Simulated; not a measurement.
# Cd6H18Te6: results and run times by method

Cd6H18Te6 has 30 atoms, and is taken here as neutral and with spin multiplicity 3, which need not be its ground state. A run at the PBE0-D4/def2-TZVP level (648 basis functions) took 24 s, on one NVIDIA H100 GPU and 2 threads of an AMD EPYC 7R13 (Zen 3). Every run below took under a minute.

Neighbour distances: Cd–Te 2.87 to 3.26 Å, Te–H 1.68 Å, Cd–H 1.69 to 1.71 Å, H–H 0.77 Å. No bond of normal length joins Cd6H12Te6, H2, H2 and H2, which come within 2.40 Å. Single points, run with an electronic-structure code. Settings: def2-TZVP (648 functions); unrestricted; no search from other starts; density fitting; core potential. Each run used one NVIDIA H100 GPU and 2 threads of an AMD EPYC 7R13 (Zen 3).
- PBE-D4 (started from an earlier run): 21 s; energy −2625.54502 hartree
- PBE0-D4: 24 s; energy −2625.58978 hartree

No ratio is drawn from the two times, since the runs differ in settings.

The PBE0-D4 run was launched with `dft run in.yaml --threads 2 --pin off --events-out ev --progress --plain --max-ram 32768MiB --backend cuda --devices 0, --max-vram 18GiB`.

Each time is the wall time of a single run on a shared host, where other jobs can slow it. Other jobs may have used the GPU too. The program was a development build of December 2026, and later builds may differ in speed. Results belong to these settings; their convergence is not shown here.
